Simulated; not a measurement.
# The cost of calculations on C2H9FSi2

C2H9FSi2 (SMILES C[SiH](C)[SiH2]F) has 14 atoms, and is taken here as neutral and with spin multiplicity 1. A run at the CCSD(T)/def2-TZVPP level (303 basis functions) needed 24 min, on 4 threads of an Arm Neoverse N1.

Neighbour distances include: Si–Si 2.35 Å, Si–F 1.61 Å, Si–C 1.88 Å, Si–H 1.49 Å. Single points, run with an electronic-structure code. Hardware for each run: 4 threads of an Arm Neoverse N1.

| Method | Basis | Energy (hartree) | Correlation energy (hartree) | HOMO–LUMO gap (eV) | Dipole (D) | Wall time | Notes |
| --- | --- | --- | --- | --- | --- | --- | --- |
| LDA | def2-TZVPP (303 functions) | −756.87411 | – | 5.14 | – | 2.7 s |  |
| BLYP-D4 | def2-TZVPP (303 functions) | −760.57943 | – | 5.36 | – | 4.5 s |  |
| B97M-V | def2-TZVPP (303 functions) | −760.45065 | – | 5.78 | – | 20 s |  |
| r²SCAN-D4 | def2-TZVPP (303 functions) | −760.48705 | – | 5.91 | 1.63 | 11 s | also forces |
| CAM-B3LYP-D4 | def2-TZVPP (303 functions) | −760.58091 | – | 9.68 | – | 8.0 s |  |
| HSE06-D4 | def2-TZVPP (303 functions) | −760.17315 | – | 6.58 | – | 8.0 s |  |
| PBE0-D4 | def2-TZVPP (303 functions) | −760.19670 | – | 7.35 | – | 7.5 s |  |
| B2PLYP | def2-TZVPP (303 functions) | −760.25402 | – | – | – | 13 s | 13 frozen orbitals |
| MP2 | def2-QZVPP (581 functions) | −759.40852 | −0.92175 | – | – | 56 s | 13 frozen orbitals |
| RPA@PBE | def2-TZVPP (303 functions) | −759.86451 | −1.46927 | – | – | 13 s | 13 frozen orbitals |
| CCSD(T) | def2-TZVPP (303 functions) | −759.40802 | −0.94817 | – | – | 24 min | 13 frozen orbitals |

At the same numerical settings on the same kind of machine, B2PLYP/def2-TZVPP took about 4.8 times as long as LDA/def2-TZVPP, RPA@PBE/def2-TZVPP about 4.6 times and CCSD(T)/def2-TZVPP about 520 times. No ratio to LDA/def2-TZVPP is drawn for r²SCAN-D4/def2-TZVPP or MP2/def2-QZVPP, since the runs differ in settings.

The CCSD(T)/def2-TZVPP run was launched with `dft run in.yaml --threads 4 --pin off --events-out ev --progress --plain --max-ram 10444MiB`.

Times are wall-clock times, each measured once on a shared host, where other jobs can slow it. The program was a development build of December 2026, and later builds may differ in speed. Unless noted, its times include a search for a lower state from other starts. Results belong to these settings; their convergence is not shown here.
